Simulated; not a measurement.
# How long does r²SCAN take for Li16S7O?

The system is a periodic cell of composition Li16S7O. A run at the r²SCAN level (96 atoms, 1×1×1 shifted k mesh) needed 19 s, on one NVIDIA H100 GPU and 2 threads of an AMD EPYC 7R13 (Zen 3). Every run below took under a minute.

Cell: 96 atoms, edges of 11.064 Å, angles of 90°, 14.11 Å³ per atom. Single point with forces, populations and analysis of states, run with an electronic-structure code. Settings: plane waves to 500 eV with PAW; a 1×1×1 shifted k mesh; no spin polarisation; symmetry off. r²SCAN took 19 s on one NVIDIA H100 GPU and 2 threads of an AMD EPYC 7R13 (Zen 3). Result: gap 4.35 eV, largest force 0.015 eV/Å.

Starting cell: 96 atoms, edges of 11.055 Å, angles of 90°, 14.08 Å³ per atom. Relaxation of the atoms and part of the cell, run with an electronic-structure code. Further output: populations. Settings: plane waves to 420 eV with PAW; a 1×1×1 shifted k mesh; no spin polarisation; symmetry off. PBEsol took 30 s on one NVIDIA H100 GPU and 2 threads of an AMD EPYC 7R13 (Zen 3). Result: relaxed volume 14.11 Å³/atom, gap 3.69 eV.

The r²SCAN run was launched with `dft run in.yaml --threads 2 --pin off --max-ram 30400MiB --runs-dir r --events-out ev --progress --plain --backend cuda --devices 0, --max-vram 18GiB`.

Times are wall-clock times, each measured once on a host shared with other jobs, which makes it rough. Other jobs may have used the GPU too. The program was a development build of December 2026, and later builds may differ in speed. Gaps are read on the k mesh, which can miss the band edges. The results hold for the settings shown, and need not be converged.
